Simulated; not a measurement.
# What r²SCAN and PBE0 cost for SiI3F

SiI3F (SMILES F[Si](I)(I)I) has 5 atoms, and is taken here as neutral and with spin multiplicity 3, which need not be its ground state. A run at the PBE0/def2-TZVPD level (260 basis functions) finished in 85 s, on 2 threads of an Arm Neoverse V1. Every run below took under five minutes.

Neighbour distances: Si–I 2.42 Å, Si–F 1.61 Å. Single point, run with an electronic-structure code. Settings: def2-TZVPD (260 functions); unrestricted; core potential. PBE0 took 85 s on 2 threads of an Arm Neoverse V1. Result: energy −1282.38702 hartree.

Another geometry was used too. Neighbour distances: Si–I 2.45 Å, Si–F 1.59 Å. Single point, run with an electronic-structure code. Settings: def2-SVP (110 functions); unrestricted; no search from other starts; core potential. r²SCAN-D4 took 5.7 s on 2 threads of an Arm Neoverse V1. Result: energy −1282.59272 hartree.

The PBE0/def2-TZVPD run was launched with `dft run input.yaml --threads 2 --pin off --max-ram 5220MiB --events-out events.jsonl --progress --plain --runs-dir runs`.

Each time is the wall time of a single run on a shared host, where other jobs can slow it. The times of the program are those of a development build of December 2026. Unless noted, its times include a search for a lower state from other starts. The results hold for the settings shown, and need not be converged.
